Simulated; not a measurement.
# The cost of calculations on CH5BrOSn

CH5BrOSn (SMILES [CH3][SnH]([OH])[Br]) has 9 atoms, and is taken here as neutral and with spin multiplicity 1. A run at the CCSD(T)/def2-TZVPP level (230 basis functions) finished in 2.2 min, on 4 threads of an Intel Xeon Platinum 8488C (Sapphire Rapids). Every run below took under five minutes.

Neighbour distances include: Sn–Br 2.49 Å, Sn–O 1.96 Å, Sn–C 2.11 Å, Sn–H 1.71 Å. Single points, computed with an electronic-structure code. Settings: core potential. Each run used 4 threads of an Intel Xeon Platinum 8488C (Sapphire Rapids).

| Method | Basis | Energy (hartree) | Correlation energy (hartree) | HOMO–LUMO gap (eV) | Dipole (D) | Wall time | Notes |
| --- | --- | --- | --- | --- | --- | --- | --- |
| LDA | def2-TZVPP (230 functions) | −2900.07990 | – | 4.98 | – | 0.90 s |  |
| revPBE-D4 | def2-TZVPP (230 functions) | −2904.71631 | – | 5.15 | – | 1.4 s |  |
| B97M-V | def2-TZVPP (230 functions) | −2904.43187 | – | 5.83 | – | 5.5 s |  |
| r²SCAN-D4 | def2-TZVPP (230 functions) | −2904.92008 | – | 5.72 | 2.09 | 2.8 s | also forces |
| HSE06-D4 | def2-TZVPP (230 functions) | −2904.49240 | – | 6.55 | – | 2.7 s |  |
| PBE0-D4 | def2-TZVPP (230 functions) | −2904.49598 | – | 7.32 | – | 2.1 s |  |
| r²SCANh-D4 | def2-TZVPP (230 functions) | −2904.90172 | – | 6.52 | – | 3.2 s |  |
| B2PLYP | def2-TZVPP (230 functions) | −2904.23320 | – | – | – | 4.2 s | 15 frozen orbitals |
| MP2 | def2-QZVPP (435 functions) | −2903.17638 | −1.58814 | – | – | 15 s | 15 frozen orbitals |
| RPA@PBE | def2-TZVPP (230 functions) | −2903.01915 | −1.54902 | – | – | 4.8 s | 15 frozen orbitals |
| CCSD(T) | def2-TZVPP (230 functions) | −2902.60708 | −1.07649 | – | – | 2.2 min | 15 frozen orbitals |

On like hardware and at like settings, B2PLYP/def2-TZVPP took about 3.1 times as long as revPBE-D4/def2-TZVPP, RPA@PBE/def2-TZVPP about 3.5 times and CCSD(T)/def2-TZVPP about 97 times. No ratio to revPBE-D4/def2-TZVPP is drawn for r²SCAN-D4/def2-TZVPP or MP2/def2-QZVPP, since the runs differ in settings.

The CCSD(T)/def2-TZVPP run was launched with `dft run in.yaml --threads 4 --pin off --events-out ev --progress --plain --max-ram 10444MiB`.

Each time is the wall time of a single run on a shared host, where other jobs can slow it. The times of the program are those of a development build of December 2026. Unless noted, its times include a search for a lower state from other starts. The results hold for the settings shown, and need not be converged.
